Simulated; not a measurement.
# CH2F2GeSi: results and run times by method

CH2F2GeSi (SMILES F[SiH]=[CH][Ge][F]) has 7 atoms, and is taken here as neutral and with spin multiplicity 1. A run at the r²SCAN-D4/def2-SVP level (102 basis functions) needed 6.0 s, on 2 threads of an AMD EPYC (Zen 3). Every run below took under ten seconds.

Neighbour distances include: Ge–F 1.84 Å, Ge–C 1.98 Å, Si–F 1.62 Å, Si–C 1.76 Å. Single points, run with an electronic-structure code. Each run used 2 threads of an AMD EPYC (Zen 3).
- r²SCAN-D4 (def2-SVP, 102 functions; no search from other starts): 6.0 s; energy −2604.84024 hartree
- HF (STO-3G, 44 functions): 1.1 s; energy −2571.88830 hartree

No ratio is drawn from the two times, since the runs differ in settings.

The r²SCAN-D4/def2-SVP run was launched with `dft run input.yaml --threads 2 --pin off --max-ram 4350MiB --events-out events.jsonl --progress --plain --runs-dir runs`.

Times are wall-clock times, each measured once on a shared host, where other jobs can slow it. The program was a development build of December 2026, and later builds may differ in speed. Unless noted, its times include a search for a lower state from other starts. Results belong to these settings; their convergence is not shown here.
